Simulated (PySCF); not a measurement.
# C3H11PSi2: results and run times by method

C3H11PSi2 (SMILES CC1C[SiH2]P[SiH2]1) has 17 atoms, and is taken here as neutral and with spin multiplicity 1. An NMR calculation at the PBE0/pcSseg-1 level (178 basis functions) needed 61 s in PySCF, on 1 thread of an Arm Neoverse N1. Every run below took under five minutes.

Neighbour distances include: Si–P 2.24 to 2.25 Å, Si–C 1.92 Å, C–C 1.53 Å, P–H 1.38 Å. NMR calculations, run with PySCF 2.14.0 (with in-house routines). Settings: density fitting.
- PBE0 (pcSseg-1, 178 functions; also field gradients and fields on a grid): 61 s on 1 thread of an Arm Neoverse N1; mean C shielding 165.8 ppm, mean H shielding 29.49 ppm, HOMO–LUMO gap 6.88 eV
- ωB97X (6-31G, 88 functions): 11 s on 1 thread of an Arm Neoverse V2; mean C shielding 184.3 ppm, mean H shielding 31.12 ppm, HOMO–LUMO gap 11.21 eV

No ratio is drawn from the two times, since the runs differ in hardware and settings.

Each time is the wall time of a single run on a host shared with other jobs, which makes it rough. The results hold for the settings shown, and need not be converged.
